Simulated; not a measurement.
# How long does CCSD(T) take for CH2AlF2?

CH2AlF2 has 6 atoms, and is taken here with a charge of +1 and with spin multiplicity 1. A run at the CCSD(T)/def2-TZVPP level (163 basis functions) finished in 26 s, on 2 threads of an Intel Xeon Platinum 8488C (Sapphire Rapids). Every run below took under a minute.

Neighbour distances include: Al–F 1.62 Å, Al–C 2.11 Å, C–F 1.25 Å, Al–H 1.55 Å. Single points, run with an electronic-structure code. Settings: def2-TZVPP (163 functions). Hardware for each run: 2 threads of an Intel Xeon Platinum 8488C (Sapphire Rapids).

| Method | Energy (hartree) | Correlation energy (hartree) | HOMO–LUMO gap (eV) | Wall time | Notes |
| --- | --- | --- | --- | --- | --- |
| PBE-D4 | −480.84635 | – | – | 1.4 s |  |
| r²SCAN-D4 | −481.08804 | – | – | 3.1 s |  |
| B3LYP-D4 | −481.25273 | – | – | 2.4 s |  |
| PBE0-D4 | −480.86807 | – | 4.89 | 2.2 s |  |
| ωB97M-V | −481.14556 | – | – | 4.7 s |  |
| CCSD(T) | −480.40711 | −0.73885 | – | 26 s | 8 frozen orbitals |

With matching settings and hardware, r²SCAN-D4 took about 2.2 times as long as PBE-D4, ωB97M-V about 3.3 times and CCSD(T) about 19 times.

The CCSD(T) run was launched with `dft run in.yaml --threads 2 --pin off --events-out ev --progress --plain --max-ram 4352MiB`.

Each time is the wall time of a single run on a shared host, where other jobs can slow it. The times of the program are those of a development build of December 2026. Unless noted, its times include a search for a lower state from other starts. The results hold for the settings shown, and need not be converged.
